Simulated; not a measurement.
# The cost of calculations on CHOS

CHOS has 4 atoms, and is taken here with a charge of +1 and with spin multiplicity 1. A run at the CCSD(T)/def2-TZVPP level (118 basis functions) finished in 8.5 s, on 2 threads of an Intel Xeon Platinum 8175M (Skylake). Every run below took under ten seconds.

Neighbour distances: S–O 1.74 Å, C–S 1.66 Å, C–O 1.59 Å, O–H 0.99 Å. Single points, computed with an electronic-structure code. Settings: def2-TZVPP (118 functions). Hardware for each run: 2 threads of an Intel Xeon Platinum 8175M (Skylake).

| Method | Energy (hartree) | Correlation energy (hartree) | HOMO–LUMO gap (eV) | Wall time | Notes |
| --- | --- | --- | --- | --- | --- |
| PBE-D4 | −511.39725 | – | – | 1.2 s |  |
| r²SCAN-D4 | −511.59279 | – | – | 2.6 s |  |
| B3LYP-D4 | −511.69543 | – | – | 1.8 s |  |
| PBE0-D4 | −511.41237 | – | 5.82 | 1.8 s |  |
| ωB97M-V | −511.62961 | – | – | 4.5 s |  |
| CCSD(T) | −511.00072 | −0.59047 | – | 8.5 s | 7 frozen orbitals |

On like hardware and at like settings, r²SCAN-D4 took about 2.1 times as long as PBE-D4, ωB97M-V about 3.6 times and CCSD(T) about 6.8 times.

The CCSD(T) run was launched with `dft run in.yaml --threads 2 --pin off --events-out ev --progress --plain --max-ram 4352MiB`.

Each time is the wall time of a single run on a shared host, where other jobs can slow it. The program was a development build of December 2026, and later builds may differ in speed. Unless noted, its times include a search for a lower state from other starts. Results belong to these settings; their convergence is not shown here.
